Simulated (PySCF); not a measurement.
# How long does PBE0 take for C2H15NSSi5?

C2H15NSSi5 (SMILES CN[SiH]1[SiH2][SiH2][SiH2][SiH]1SC) has 24 atoms, and is taken here as neutral and with spin multiplicity 1. An NMR calculation at the PBE0/6-31G* level (180 basis functions) took 42 s in PySCF, on 1 thread of an Arm Neoverse V1.

Neighbour distances include: Si–S 2.18 Å, Si–Si 2.33 to 2.35 Å, C–S 1.81 Å, Si–N 1.72 Å. NMR calculation, run with PySCF 2.14.0 (with in-house routines). Settings: 6-31G* (180 functions); density fitting. PBE0 took 42 s on 1 thread of an Arm Neoverse V1. Result: mean C shielding 171.7 ppm, mean H shielding 29.33 ppm, HOMO–LUMO gap 5.07 eV.

Another geometry was used too. Neighbour distances include: Si–S 2.11 Å, Si–Si 2.36 to 2.38 Å, C–S 1.83 Å, Si–N 1.73 Å. NMR calculation, run with PySCF 2.14.0 (with in-house routines). Settings: 6-31G* (180 functions); density fitting. OPBE took 72 s on 1 thread of an Arm Neoverse V1. Result: mean C shielding 168.8 ppm, mean H shielding 29.16 ppm, HOMO–LUMO gap 3.21 eV.

Times are wall-clock times, each measured once on a shared host, where other jobs can slow it. Results belong to these settings; their convergence is not shown here.
